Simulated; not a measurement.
# The cost of calculations on NaHg3

The system is a crystal of composition NaHg3. A relaxation of cell and atoms at the r²SCAN level (4 atoms, 10×10×10 k mesh) took 2.0 min, on 1 thread of an Arm Neoverse V2. Every run below took under five minutes.

Starting cell: 4 atoms, space group Pm-3m, edges of 4.641 Å, angles of 90°, 24.98 Å³ per atom. Relaxations of cell and atoms, computed with an electronic-structure code. Settings: a 10×10×10 k mesh; no spin polarisation. Hardware for each run: 1 thread of an Arm Neoverse V2.
- PBE (plane waves to 420 eV with PAW): 62 s; relaxed volume 26.35 Å³/atom, no gap
- r²SCAN (plane waves to 500 eV with PAW): 2.0 min; relaxed volume 24.80 Å³/atom, no gap

No cost ratio is given, since the runs differ in settings.

The r²SCAN run was launched with `dft run input.yaml --threads 1 --pin off --max-ram 3072MiB --backend cpu --events-out ev --progress --plain --runs-dir out`.

Each time is the wall time of a single run on a host shared with other jobs, which makes it rough. The times of the program are those of a development build of December 2026. The results hold for the settings shown, and need not be converged.
